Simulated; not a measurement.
# What HF and r²SCAN cost for C4H2F2O

C4H2F2O (SMILES O=C=CC(F)=CF) has 9 atoms, and is taken here as neutral and with spin multiplicity 1. A run at the r²SCAN-D4/def2-SVP level (108 basis functions) took 1.9 s, on 2 threads of an Intel Xeon at 2.7 GHz. Every run below took under ten seconds.

Neighbour distances: C–F 1.34 to 1.35 Å, C–O 1.15 Å, C–C 1.30 to 1.44 Å, C–H 1.08 Å. Single points, run with an electronic-structure code. Each run used 2 threads of an Intel Xeon at 2.7 GHz.
- r²SCAN-D4 (def2-SVP, 108 functions; no search from other starts): 1.9 s; energy −427.93241 hartree
- HF (STO-3G, 37 functions): 0.47 s; energy −420.57982 hartree

No ratio is drawn from the two times, since the runs differ in settings.

The r²SCAN-D4/def2-SVP run was launched with `dft run input.yaml --threads 2 --pin off --max-ram 4350MiB --events-out events.jsonl --progress --plain --runs-dir runs`.

Times are wall-clock times, each measured once on a shared host, where other jobs can slow it. The times of the program are those of a development build of December 2026. Unless noted, its times include a search for a lower state from other starts. Results belong to these settings; their convergence is not shown here.
